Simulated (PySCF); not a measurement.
What PW91 and PBE0 cost for C5H5F3O2

C5H5F3O2 (SMILES FC(F)(F)OC1C=CCO1) has 15 atoms, and is taken here as neutral and with spin multiplicity 1. A TDDFT calculation at the PBE0/def2-SVPD level (255 basis functions) finished in 30 s in PySCF, on 1 thread of an AMD EPYC 9R45 (Zen 5).

Neighbour distances: C–F 1.33 to 1.35 Å, C–O 1.32 to 1.47 Å, C–C 1.32 to 1.50 Å, C–H 1.07 to 1.10 Å. TDDFT calculations with polarisability, run with PySCF 2.14.0 (with in-house routines). Settings: density fitting. Hardware for each run: 1 thread of an AMD EPYC 9R45 (Zen 5).

Method  Basis                      Lowest singlet excitation (eV)  HOMO–LUMO gap (eV)  Wall time  Notes
PW91    pcSseg-1 (195 functions)   5.55                            5.29                26 s       1 singlet and 5 triplets; also fields on a grid
PBE0    def2-SVPD (255 functions)  6.69                            7.63                30 s       6 singlets and 2 triplets

No ratio is drawn from the two times, since the runs differ in settings.

Times are wall-clock times, each measured once on a host shared with other jobs, which makes it rough. Results belong to these settings; their convergence is not shown here.
